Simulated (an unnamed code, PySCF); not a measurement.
What CCSD(T) cost for C2H6ClGa

C2H6ClGa (SMILES [CH3][Ga]([CH3])[Cl]) has 10 atoms, and is taken here as neutral and with spin multiplicity 1. A run at the CCSD(T)/def2-TZVPP level (236 basis functions) finished in 2.5 min in the unnamed code, on 4 threads of an Arm Neoverse V1.

Neighbour distances: Ga–Cl 2.17 Å, Ga–C 1.96 Å, C–H 1.09 Å. Single points, run with the unnamed code. Each run used 4 threads of an Arm Neoverse V1.

Method     Basis                       Energy (hartree)  Correlation energy (hartree)  HOMO–LUMO gap (eV)  Dipole (D)  Wall time  Notes
LDA        def2-TZVPP (236 functions)  −2459.70348       –                             4.77                –           1.3 s
revPBE-D4  def2-TZVPP (236 functions)  −2464.76137       –                             4.96                –           2.0 s
B97M-V     def2-TZVPP (236 functions)  −2464.50665       –                             5.35                –           9.0 s
r²SCAN-D4  def2-TZVPP (236 functions)  −2464.90378       –                             5.45                2.84        5.0 s      also forces
HSE06-D4   def2-TZVPP (236 functions)  −2464.48051       –                             6.20                –           3.3 s
LC-ωPBE    def2-TZVPP (236 functions)  −2464.57202       –                             11.77               –           2.7 s
PBE0-D4    def2-TZVPP (236 functions)  −2464.49439       –                             6.97                –           3.2 s
B2PLYP     def2-TZVPP (236 functions)  −2464.42003       –                             –                   –           5.5 s      16 frozen orbitals
MP2        def2-QZVPP (453 functions)  −2463.21611       −1.06536                      –                   –           30 s       16 frozen orbitals
RPA@PBE    def2-TZVPP (236 functions)  −2463.30684       −1.27076                      –                   –           4.8 s      16 frozen orbitals
CCSD(T)    def2-TZVPP (236 functions)  −2462.94098       −0.84678                      –                   –           2.5 min    16 frozen orbitals

At the same numerical settings on the same kind of machine, B2PLYP/def2-TZVPP took about 4.2 times as long as LDA/def2-TZVPP, RPA@PBE/def2-TZVPP about 3.7 times and CCSD(T)/def2-TZVPP about 110 times. No ratio to LDA/def2-TZVPP is drawn for r²SCAN-D4/def2-TZVPP or MP2/def2-QZVPP, since the runs differ in settings.

Another geometry was used too. Neighbour distances: Ga–Cl 2.17 Å, Ga–C 1.95 Å, C–H 1.09 Å. Single points, computed with PySCF 2.14.0. Settings: density fitting. Each one ran with 2 threads of an Arm Neoverse V2.

Method     Basis                       Energy (hartree)  Correlation energy (hartree)  HOMO–LUMO gap (eV)  Dipole (D)  Notes
PBE-D4     def2-TZVPP (236 functions)  −2464.40084       –                             4.87                2.72
r²SCAN-D4  def2-TZVPP (236 functions)  −2464.90424       –                             5.42                2.81
PBE0-D4    def2-TZVPP (236 functions)  −2464.49477       –                             6.94                2.82
PBE-QIDH   def2-TZVPP (236 functions)  −2464.06054       –                             –                   –           16 frozen orbitals
MP2        def2-TZVPP (236 functions)  −2462.86970       −0.77525                      –                   –           16 frozen orbitals
CCSD(T)    def2-TZVP (183 functions)   −2462.92167       −0.82957                      –                   –           16 frozen orbitals

The CCSD(T)/def2-TZVPP run was launched with:
    dft run in.yaml --threads 4 --pin off --events-out ev --progress --plain --max-ram 10444MiB

Times are wall-clock times, each measured once on a host shared with other jobs, which makes it rough. The unnamed code was a development build of December 2026, and later builds may differ in speed. Unless noted, its times include a search for a lower state from other starts. Results belong to these settings; their convergence is not shown here.
